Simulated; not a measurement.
# The cost of calculations on Be3Br4

Be3Br4 has 7 atoms, and is taken here with a charge of +1 and with spin multiplicity 2. A run at the RPA@PBE/def2-TZVP level (249 basis functions) took 20 s, on 4 threads of an Intel Xeon at 2.5 GHz, building on an earlier run. Every run below took under a minute.

Neighbour distances: Be–Br 2.13 to 2.33 Å, Be–Be 2.17 Å. Single points, computed with an electronic-structure code. Settings: def2-TZVP (249 functions); unrestricted; no search from other starts; started from an earlier run. Hardware for each run: 4 threads of an Intel Xeon at 2.5 GHz.

| Method | Energy (hartree) | Correlation energy (hartree) | Wall time | Notes |
| --- | --- | --- | --- | --- |
| PBE-D4 | −10339.23457 | – | 14 s | also forces |
| r²SCAN-D4 | −10340.78179 | – | 32 s |  |
| HF | −10333.57546 | – | 24 s |  |
| PBE0-D4 | −10339.60790 | – | 35 s |  |
| B2PLYP | −10339.28181 | – | 43 s | 36 frozen orbitals |
| MP2 | −10334.88103 | −1.30558 | 28 s | 36 frozen orbitals |
| RPA@PBE | −10335.48259 | −1.98680 | 20 s | 36 frozen orbitals |

No ratio to PBE-D4 is drawn for the higher levels, since the runs differ in settings.

The RPA@PBE run was launched with `dft run in.yaml --threads 4 --pin off --events-out ev --progress --plain --max-ram 4787MiB`.

Each time is the wall time of a single run on a host shared with other jobs, which makes it rough. The program was a development build of December 2026, and later builds may differ in speed. Results belong to these settings; their convergence is not shown here.
